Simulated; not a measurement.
# C5H6GeOS: results and run times by method

C5H6GeOS (SMILES O=Cc1cc[c]([GeH3])s1) has 14 atoms, and is taken here as neutral and with spin multiplicity 1. A run at the CCSD(T)/def2-SVP level (164 basis functions) needed 1.8 min, on 2 threads of an Arm Neoverse V2. Every run below took under five minutes.

Neighbour distances include: Ge–C 1.96 Å, C–S 1.73 to 1.74 Å, C–O 1.21 Å, C–C 1.38 to 1.46 Å. Single points, run with an electronic-structure code. Hardware for each run: 2 threads of an Arm Neoverse V2.
- MP2 (def2-TZVPP, 360 functions; 20 frozen orbitals): 25 s; energy −2742.12809 hartree, correlation energy −1.45151 hartree
- CCSD(T) (def2-SVP, 164 functions; 20 frozen orbitals): 1.8 min; energy −2741.25547 hartree, correlation energy −1.28642 hartree

No ratio is drawn from the two times, since the runs differ in settings.

Another geometry was used too. Neighbour distances include: Ge–C 1.94 Å, C–S 1.72 to 1.73 Å, C–O 1.21 Å, C–C 1.37 to 1.44 Å. Single point, run with an electronic-structure code. Settings: def2-SVP (164 functions); no search from other starts. r²SCAN-D4 took 4.2 s on 2 threads of an Arm Neoverse V2. Result: energy −2743.77486 hartree, HOMO–LUMO gap 3.34 eV.

The CCSD(T)/def2-SVP run was launched with `dft run input.yaml --threads 2 --pin off --max-ram 5220MiB --events-out events.jsonl --progress --plain --runs-dir runs`.

Times are wall-clock times, each measured once on a host shared with other jobs, which makes it rough. The times of the program are those of a development build of December 2026. Unless noted, its times include a search for a lower state from other starts. Results belong to these settings; their convergence is not shown here.
